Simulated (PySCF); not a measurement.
# C8H18N2Si at 2 levels of theory: results, times and hardware

C8H18N2Si (SMILES C=C[Si](C=C)(NCC)NCC) has 29 atoms, and is taken here as neutral and with spin multiplicity 1. An NMR calculation at the PBE0/pcSseg-1 level (284 basis functions) needed 63 s in PySCF, on 2 threads of an Intel Xeon at 2.6 GHz. Every run below took under five minutes.

Neighbour distances include: Si–N 1.74 Å, Si–C 1.88 Å, C–N 1.45 Å, C–C 1.34 to 1.52 Å. NMR calculations, run with PySCF 2.14.0 (with in-house routines). Settings: pcSseg-1 (284 functions); density fitting. Hardware for each run: 2 threads of an Intel Xeon at 2.6 GHz.

| Method | Mean C shielding (ppm) | Mean H shielding (ppm) | HOMO–LUMO gap (eV) | Wall time | Notes |
| --- | --- | --- | --- | --- | --- |
| PBE0 | 95.8 | 28.21 | 5.83 | 63 s | also field gradients and fields on a grid |
| ωB97X-D | 95.8 | 28.35 | 9.48 | 61 s |  |

No cost ratio is given, since the runs differ in settings.

Times are wall-clock times, each measured once on a shared host, where other jobs can slow it. The results hold for the settings shown, and need not be converged.
